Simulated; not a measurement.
The cost of calculations on CH3FNO

CH3FNO (SMILES [NH2+]=C(O)F) has 7 atoms, and is taken here with a charge of +1 and with spin multiplicity 3, which need not be its ground state. A run at the PBE0/def2-TZVPD level (181 basis functions) finished in 7.2 s, on 1 thread of an Arm Neoverse V1.

Neighbour distances include: C–F 1.28 Å, C–O 1.28 Å, C–N 1.30 Å, O–H 0.98 Å. Single point, run with an electronic-structure code. Settings: def2-TZVPD (181 functions); unrestricted. PBE0 took 7.2 s on 1 thread of an Arm Neoverse V1. Result: energy −269.06221 hartree.

Another geometry was used too. Neighbour distances include: C–F 1.29 Å, C–O 1.26 Å, C–N 1.30 Å, O–H 0.98 Å. Single point, computed with an electronic-structure code. Settings: def2-SVP (71 functions); unrestricted; no search from other starts. r²SCAN-D4 took 2.9 s on 1 thread of an Arm Neoverse V1. Result: energy −268.88709 hartree.

The PBE0/def2-TZVPD run was launched with:
    dft run input.yaml --threads 1 --pin off --max-ram 2610MiB --events-out events.jsonl --progress --plain --runs-dir runs

Times are wall-clock times, each measured once on a shared host, where other jobs can slow it. The program was a development build of December 2026, and later builds may differ in speed. Unless noted, its times include a search for a lower state from other starts. The results hold for the settings shown, and need not be converged.
